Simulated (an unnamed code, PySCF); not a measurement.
# The cost of calculations on C4H6F2S2

C4H6F2S2 (SMILES FCC1CSC(F)S1) has 14 atoms, and is taken here as neutral and with spin multiplicity 1.

Neighbour distances: C–S 1.81 to 1.85 Å, C–F 1.36 to 1.37 Å, C–C 1.52 Å, C–H 1.09 to 1.10 Å. Single points, computed with the unnamed code. Each one ran with 4 threads of an Arm Neoverse V1.
- r²SCAN-D4 (def2-SVP, 150 functions; no search from other starts): 2.7 s; energy −1151.34209 hartree
- HF (STO-3G, 54 functions): 0.26 s; energy −1135.56834 hartree

No ratio is drawn from the two times, since the runs differ in settings.

Another geometry was used too. Neighbour distances: C–S 1.81 to 1.83 Å, C–F 1.37 Å, C–C 1.52 to 1.53 Å, C–H 1.09 Å. NMR calculation, computed with PySCF 2.14.0 (with in-house routines). Settings: pcSseg-1 (180 functions); density fitting; PBE0. Result: mean C shielding 109.8 ppm, mean H shielding 27.07 ppm, HOMO–LUMO gap 6.67 eV.

The r²SCAN-D4/def2-SVP run was launched with `dft run input.yaml --threads 4 --pin off --max-ram 7830MiB --events-out events.jsonl --progress --plain --runs-dir runs`.

Each time is the wall time of a single run on a host shared with other jobs, which makes it rough. The times of the unnamed code are those of a development build of December 2026. Unless noted, its times include a search for a lower state from other starts. The results hold for the settings shown, and need not be converged.
